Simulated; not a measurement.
# What PBE and CCSD(T) cost for Ru2H

Ru2H has 3 atoms, and is taken here with a charge of −1 and with spin multiplicity 3, which need not be its ground state. A run at the CCSD(T)/def2-TZVPPD level (129 basis functions) needed 44 s, on 4 threads of an Arm Neoverse V2, building on an earlier run. Every run below took under a minute.

Neighbour distances: Ru–Ru 2.11 Å, Ru–H 1.61 Å. Single points, run with an electronic-structure code. Settings: unrestricted; core potential; started from an earlier run. Each one ran with 4 threads of an Arm Neoverse V2.

| Method | Basis | Energy (hartree) | Correlation energy (hartree) | Wall time | Notes |
| --- | --- | --- | --- | --- | --- |
| PBE-D4 | def2-TZVPD (89 functions) | −190.41587 | – | 3.0 s | no search from other starts |
| B97M-V | def2-TZVPD (89 functions) | −190.31838 | – | 12 s | no search from other starts |
| r²SCAN-D4 | def2-TZVPD (89 functions) | −190.41923 | – | 6.5 s | no search from other starts |
| HF | def2-TZVPD (89 functions) | −188.70736 | – | 2.7 s | no search from other starts |
| BHLYP-D4 | def2-TZVPD (89 functions) | −190.05135 | – | 3.5 s | no search from other starts |
| PBE0-D4 | def2-TZVPD (89 functions) | −190.29127 | – | 24 s |  |
| r²SCAN0-D4 | def2-TZVPD (89 functions) | −190.28561 | – | 7.0 s | no search from other starts |
| PBE-QIDH | def2-TZVPD (89 functions) | −190.03581 | – | 3.4 s | no frozen orbitals; no search from other starts |
| MP2 | def2-TZVPD (89 functions) | −189.60097 | −0.89361 | 2.4 s | no frozen orbitals; no search from other starts |
| RPA@PBE | def2-TZVPD (89 functions) | −189.96878 | −1.46602 | 2.8 s | no frozen orbitals; no search from other starts |
| CCSD(T) | def2-TZVPPD (129 functions) | −189.93037 | −1.21093 | 44 s | no frozen orbitals; no search from other starts |

No ratio to PBE-D4/def2-TZVPD is drawn for the higher levels, because of different settings or a start from an earlier run. The highest filled level lies above zero in at least one run, where the extra charge is then held only by the finite basis. ⟨S²⟩ of the unrestricted determinant reaches 4.48, against 2.00 for a pure spin state. The T1 diagnostic reaches 0.086, so coupled cluster is less dependable here than usual.

The CCSD(T)/def2-TZVPPD run was launched with `dft run in.yaml --threads 4 --pin off --events-out ev --progress --plain --max-ram 3916MiB`.

Each time is the wall time of a single run on a host shared with other jobs, which makes it rough. The program was a development build of December 2026, and later builds may differ in speed. Unless noted, its times include a search for a lower state from other starts. The results hold for the settings shown, and need not be converged.
